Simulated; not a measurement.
# MgSiH2 at 10 levels of theory: results, times and hardware

MgSiH2 has 4 atoms, and is taken here with a charge of +1 and with spin multiplicity 2. A run at the CCSD(T)/def2-QZVPP level (193 basis functions) took 32 s, on 4 threads of an Arm Neoverse V2. Every run below took under a minute.

Neighbour distances: Mg–Si 2.67 Å, Si–H 1.53 Å, Mg–H 1.72 Å. Single points, computed with an electronic-structure code. Settings: unrestricted.

| Method | Basis | Energy (hartree) | Correlation energy (hartree) | Wall time | Hardware | Notes |
| --- | --- | --- | --- | --- | --- | --- |
| BLYP | def2-QZVPP (193 functions) | −490.43681 | – | 21 s | 1 thread, Arm Neoverse V2 |  |
| PBE | def2-QZVPP (193 functions) | −490.14575 | – | 22 s | 1 thread, Arm Neoverse V2 |  |
| B97M-V | def2-QZVPP (193 functions) | −490.30707 | – | 44 s | 1 thread, Arm Neoverse V2 |  |
| r²SCAN | def2-QZVPP (193 functions) | −490.36030 | – | 33 s | 1 thread, Arm Neoverse V2 |  |
| HF | def2-QZVPP (193 functions) | −489.39471 | – | 14 s | 1 thread, Arm Neoverse V2 |  |
| B3LYP | def2-QZVPP (193 functions) | −490.46827 | – | 10 s | 1 thread, Arm Neoverse V2 |  |
| PBE0 | def2-QZVPP (193 functions) | −490.18807 | – | 10 s | 1 thread, Arm Neoverse V2 |  |
| ωB97M-V | def2-QZVPP (193 functions) | −490.37853 | – | 25 s | 1 thread, Arm Neoverse V2 |  |
| B2PLYP | def2-QZVPP (193 functions) | −490.18497 | – | 17 s | 1 thread, Arm Neoverse V2 | 10 frozen orbitals |
| CCSD(T) | def2-TZVPP (102 functions) | −489.52285 | −0.14546 | 9.5 s | 1 × NVIDIA H100 + 2 threads, AMD EPYC 7R13 (Zen 3) | 10 frozen orbitals |
| CCSD(T) | def2-QZVPP (193 functions) | −489.54658 | −0.15186 | 32 s | 4 threads, Arm Neoverse V2 | 10 frozen orbitals |

No ratio to PBE/def2-QZVPP is drawn for the higher levels, because of different hardware or settings or searches for a lower state.

The CCSD(T)/def2-QZVPP run was launched with `dft run in.yaml --threads 4 --pin off --events-out ev --progress --plain --max-ram 9574MiB`.

Each time is the wall time of a single run on a host shared with other jobs, which makes it rough. Other jobs may have used the GPU too. The times of the program are those of a development build of December 2026. Unless noted, its times include a search for a lower state from other starts. Results belong to these settings; their convergence is not shown here.
